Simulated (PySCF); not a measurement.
# Timings for C4H11ClSi: KT2 and PBE0

C4H11ClSi (SMILES CC(C)[SiH2]CCl) has 17 atoms, and is taken here as neutral and with spin multiplicity 1. An NMR calculation at the PBE0/pcSseg-1 level (171 basis functions) needed 43 s in PySCF, on 1 thread of an Arm Neoverse N1.

Neighbour distances include: C–Cl 1.79 Å, Si–C 1.90 Å, C–C 1.53 Å, Si–H 1.49 to 1.50 Å. NMR calculations, run with PySCF 2.14.0 (with in-house routines). Settings: pcSseg-1 (171 functions); density fitting. Hardware for each run: 1 thread of an Arm Neoverse N1.

| Method | Mean C shielding (ppm) | Mean H shielding (ppm) | HOMO–LUMO gap (eV) | Wall time | Notes |
| --- | --- | --- | --- | --- | --- |
| KT2 | 161.1 | 29.28 | 5.73 | 53 s |  |
| PBE0 | 164.0 | 29.36 | 8.19 | 43 s | continuum solvent, chloroform; also field gradients |

No ratio is drawn from the two times, since the runs differ in settings.

Each time is the wall time of a single run on a host shared with other jobs, which makes it rough. The results hold for the settings shown, and need not be converged.
